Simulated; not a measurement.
# Timings for B2H2OF: PBE, CCSD(T) and more

B2H2OF (SMILES [BH]B(O)F) has 6 atoms, and is taken here as neutral and with spin multiplicity 2. A run at the CCSD(T)/def2-TZVPP level (152 basis functions) needed 1.7 min, on 2 threads of an Arm Neoverse V1. Every run below took under five minutes.

Neighbour distances include: B–F 1.35 Å, B–O 1.36 Å, B–B 1.64 Å, O–H 0.96 Å. Single points, run with an electronic-structure code. Settings: def2-TZVPP (152 functions); unrestricted. Hardware for each run: 2 threads of an Arm Neoverse V1.

| Method | Energy (hartree) | Correlation energy (hartree) | Wall time | Notes |
| --- | --- | --- | --- | --- |
| PBE-D4 | −225.81841 | – | 3.9 s |  |
| r²SCAN-D4 | −225.96617 | – | 9.5 s |  |
| B3LYP-D4 | −226.09338 | – | 4.4 s |  |
| PBE0-D4 | −225.83057 | – | 4.1 s |  |
| ωB97M-V | −226.00557 | – | 24 s |  |
| CCSD(T) | −225.66041 | −0.69245 | 1.7 min | 4 frozen orbitals |

No ratio to PBE-D4 is drawn for the higher levels, because of different settings or searches for a lower state.

The CCSD(T) run was launched with `dft run in.yaml --threads 2 --pin off --events-out ev --progress --plain --max-ram 4352MiB`.

Times are wall-clock times, each measured once on a shared host, where other jobs can slow it. The times of the program are those of a development build of December 2026. Unless noted, its times include a search for a lower state from other starts. Results belong to these settings; their convergence is not shown here.
